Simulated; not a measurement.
# Ta2Si at 10 levels of theory: results, times and hardware

Ta2Si has 3 atoms, and is taken here as neutral and with spin multiplicity 3, which need not be its ground state. A run at the RPA@PBE/def2-TZVP level (117 basis functions) took 29 s, on 4 threads of an Arm Neoverse V1, building on an earlier run. Every run below took under a minute.

Neighbour distances: Ta–Ta 2.32 Å, Ta–Si 2.44 Å. Single points, run with an electronic-structure code. Settings: def2-TZVP (117 functions); unrestricted; core potential; started from an earlier run. Hardware for each run: 4 threads of an Arm Neoverse V1.

| Method | Energy (hartree) | Correlation energy (hartree) | Wall time | Notes |
| --- | --- | --- | --- | --- |
| BLYP-D4 | −403.34865 | – | 9.0 s | no search from other starts |
| PBE-D4 | −403.29654 | – | 19 s | no search from other starts |
| r²SCAN-D4 | −403.37642 | – | 18 s | no search from other starts |
| HF | −401.49541 | – | 3.9 s | no search from other starts |
| BHLYP-D4 | −403.07296 | – | 12 s | no search from other starts |
| PBE0-D4 | −403.19922 | – | 43 s |  |
| r²SCANh-D4 | −403.32596 | – | 20 s | no search from other starts |
| B2PLYP | −402.98249 | – | 33 s | 5 frozen orbitals; no search from other starts |
| MP2 | −402.21110 | −0.71568 | 3.4 s | 5 frozen orbitals; no search from other starts |
| RPA@PBE | −402.56826 | −1.18339 | 29 s | 5 frozen orbitals; no search from other starts |

No ratio to PBE-D4 is drawn for the higher levels, because of different settings or a start from an earlier run. ⟨S²⟩ of the unrestricted determinant reaches 4.03, against 2.00 for a pure spin state.

The RPA@PBE run was launched with `dft run in.yaml --threads 4 --pin off --events-out ev --progress --plain --max-ram 3916MiB`.

Each time is the wall time of a single run on a shared host, where other jobs can slow it. The program was a development build of December 2026, and later builds may differ in speed. Unless noted, its times include a search for a lower state from other starts. Results belong to these settings; their convergence is not shown here.
